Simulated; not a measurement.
# The cost of calculations on C3H5BSeZn

C3H5BSeZn (SMILES BC#[C][Zn][CH2][SeH]) has 11 atoms, and is taken here as neutral and with spin multiplicity 1. A run at the CCSD(T)/def2-TZVPP level (306 basis functions) finished in 13 s, on one NVIDIA H100 GPU and 2 threads of an AMD EPYC 7R13 (Zen 3). Every run below took under a minute.

Neighbour distances include: C–Se 1.97 Å, Zn–C 1.88 to 1.93 Å, C–C 1.22 Å, B–C 1.50 Å. Single points, run with an electronic-structure code. Each run used one NVIDIA H100 GPU and 2 threads of an AMD EPYC 7R13 (Zen 3).

| Method | Basis | Energy (hartree) | Correlation energy (hartree) | HOMO–LUMO gap (eV) | Dipole (D) | Wall time | Notes |
| --- | --- | --- | --- | --- | --- | --- | --- |
| LDA | def2-TZVPP (306 functions) | −4315.39958 | – | 2.01 | – | 7.5 s |  |
| revPBE-D4 | def2-TZVPP (306 functions) | −4322.76847 | – | 2.20 | – | 9.0 s |  |
| B97M-V | def2-TZVPP (306 functions) | −4322.32228 | – | 2.67 | – | 8.5 s |  |
| r²SCAN-D4 | def2-TZVPP (306 functions) | −4322.98724 | – | 2.59 | 1.69 | 7.5 s | also forces |
| HSE06-D4 | def2-TZVPP (306 functions) | −4322.38071 | – | 3.35 | – | 8.0 s |  |
| PBE0-D4 | def2-TZVPP (306 functions) | −4322.38841 | – | 4.11 | – | 7.0 s |  |
| r²SCANh-D4 | def2-TZVPP (306 functions) | −4322.96115 | – | 3.31 | – | 7.5 s |  |
| PBE-QIDH | def2-TZVPP (306 functions) | −4321.79415 | – | – | – | 10 s | 22 frozen orbitals |
| MP2 | def2-QZVPP (567 functions) | −4320.64280 | −1.72334 | – | – | 12 s | 22 frozen orbitals |
| RPA@PBE | def2-TZVPP (306 functions) | −4320.72637 | −1.99666 | – | – | 10 s | 22 frozen orbitals |
| CCSD(T) | def2-TZVPP (306 functions) | −4320.21490 | −1.38961 | – | – | 13 s | 22 frozen orbitals |

No ratio to LDA/def2-TZVPP is drawn for the higher levels, because of different settings or a GPU on a shared host.

The CCSD(T)/def2-TZVPP run was launched with `dft run in.yaml --threads 2 --pin off --events-out ev --progress --plain --max-ram 32768MiB --backend cuda --devices 0, --max-vram 18GiB`.

Times are wall-clock times, each measured once on a host shared with other jobs, which makes it rough. Other jobs may have used the GPU too. The times of the program are those of a development build of December 2026. Unless noted, its times include a search for a lower state from other starts. Results belong to these settings; their convergence is not shown here.
